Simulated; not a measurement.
# GeSbH2OF at 2 levels of theory: results, times and hardware

GeSbH2OF has 6 atoms, and is taken here as neutral and with spin multiplicity 1. A run at the r²SCAN-D4/def2-SVP level (96 basis functions) needed 2.8 s, on 1 thread of an Intel Xeon Platinum 8259CL (Cascade Lake). Every run below took under ten seconds.

Neighbour distances: Ge–Sb 3.23 Å, Sb–F 2.02 Å, Ge–O 1.58 Å, Sb–H 1.70 Å. Single points, run with an electronic-structure code. Hardware for each run: 1 thread of an Intel Xeon Platinum 8259CL (Cascade Lake).
- r²SCAN-D4 (def2-SVP, 96 functions; no search from other starts; core potential): 2.8 s; energy −2493.11234 hartree, HOMO–LUMO gap 3.67 eV
- HF (STO-3G, 57 functions): 1.2 s; energy −8476.07080 hartree

No ratio is drawn from the two times, since the runs differ in settings.

The r²SCAN-D4/def2-SVP run was launched with `dft run input.yaml --threads 1 --pin off --max-ram 2610MiB --events-out events.jsonl --progress --plain --runs-dir runs`.

Times are wall-clock times, each measured once on a shared host, where other jobs can slow it. The program was a development build of December 2026, and later builds may differ in speed. Unless noted, its times include a search for a lower state from other starts. Results belong to these settings; their convergence is not shown here.
